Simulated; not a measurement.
# C3H6BCl2N at 11 levels of theory: results, times and hardware

C3H6BCl2N (SMILES CC#[N+][B-](C)(Cl)Cl) has 13 atoms, and is taken here as neutral and with spin multiplicity 1. A run at the CCSD(T)/def2-TZVPP level (323 basis functions) took 10 min, on 8 threads of an AMD EPYC.

Neighbour distances include: B–Cl 1.85 Å, C–N 1.14 Å, C–C 1.44 Å, B–N 1.59 Å. Single points, run with an electronic-structure code. Settings: def2-TZVPP (323 functions).

| Method | Energy (hartree) | Correlation energy (hartree) | HOMO–LUMO gap (eV) | Dipole (D) | Wall time | Hardware | Notes |
| --- | --- | --- | --- | --- | --- | --- | --- |
| LDA | −1113.32142 | – | 3.91 | – | 3.1 s | 8 threads, AMD EPYC |  |
| revPBE-D4 | −1117.92902 | – | – | – | 4.0 s | 8 threads, AMD EPYC |  |
| B97M-V | −1117.89274 | – | 4.73 | – | 14 s | 8 threads, AMD EPYC |  |
| r²SCAN-D4 | −1117.94563 | – | 4.53 | 8.93 | 8.0 s | 8 threads, AMD EPYC | also forces |
| HSE06-D4 | −1117.55722 | – | 5.58 | – | 7.5 s | 8 threads, AMD EPYC |  |
| PBE0-D4 | −1117.58492 | – | 6.36 | – | 7.0 s | 8 threads, AMD EPYC |  |
| r²SCANh-D4 | −1117.93403 | – | 5.40 | – | 10 s | 8 threads, AMD EPYC |  |
| B2PLYP | −1117.68889 | – | – | – | 12 s | 8 threads, AMD EPYC | 15 frozen orbitals |
| MP2 | −1116.60187 | −1.18273 | – | – | 8.5 s | 4 threads, Arm Neoverse V2 | 15 frozen orbitals |
| RPA@PBE | −1117.26318 | −1.91798 | – | – | 11 s | 8 threads, AMD EPYC | 15 frozen orbitals |
| CCSD(T) | −1116.71398 | −1.29485 | – | – | 10 min | 8 threads, AMD EPYC | 15 frozen orbitals |

With matching settings and hardware, B2PLYP took about 3.9 times as long as LDA, RPA@PBE about 3.6 times and CCSD(T) about 200 times. No ratio to LDA is drawn for r²SCAN-D4 or MP2, since the runs differ in hardware or settings. MP2 gives 91 % of the correlation energy of CCSD(T).

The CCSD(T) run was launched with `dft run in.yaml --threads 8 --pin off --events-out ev --progress --plain --max-ram 20889MiB`.

Each time is the wall time of a single run on a shared host, where other jobs can slow it. The times of the program are those of a development build of December 2026. Unless noted, its times include a search for a lower state from other starts. Results belong to these settings; their convergence is not shown here.
